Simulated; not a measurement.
# The cost of calculations on C3H9LiSi

C3H9LiSi has 14 atoms, and is taken here as neutral and with spin multiplicity 1. A run at the r²SCAN-D4/def2-SVP level (114 basis functions) needed 4.8 s, on 2 threads of an Intel Xeon at 2.5 GHz (Skylake/Cascade Lake).

Neighbour distances include: Si–C 1.91 Å, Li–Si 2.56 Å, C–C 1.52 Å, Li–C 2.32 to 2.36 Å. Single points, run with an electronic-structure code. Each run used 2 threads of an Intel Xeon at 2.5 GHz (Skylake/Cascade Lake).
- r²SCAN-D4 (def2-SVP, 114 functions; no search from other starts): 4.8 s; energy −416.33017 hartree
- HF (STO-3G, 38 functions): 0.72 s; energy −410.32870 hartree

No ratio is drawn from the two times, since the runs differ in settings.

The r²SCAN-D4/def2-SVP run was launched with `dft run input.yaml --threads 2 --pin off --max-ram 4350MiB --events-out events.jsonl --progress --plain --runs-dir runs`.

Times are wall-clock times, each measured once on a shared host, where other jobs can slow it. The times of the program are those of a development build of December 2026. Unless noted, its times include a search for a lower state from other starts. Results belong to these settings; their convergence is not shown here.
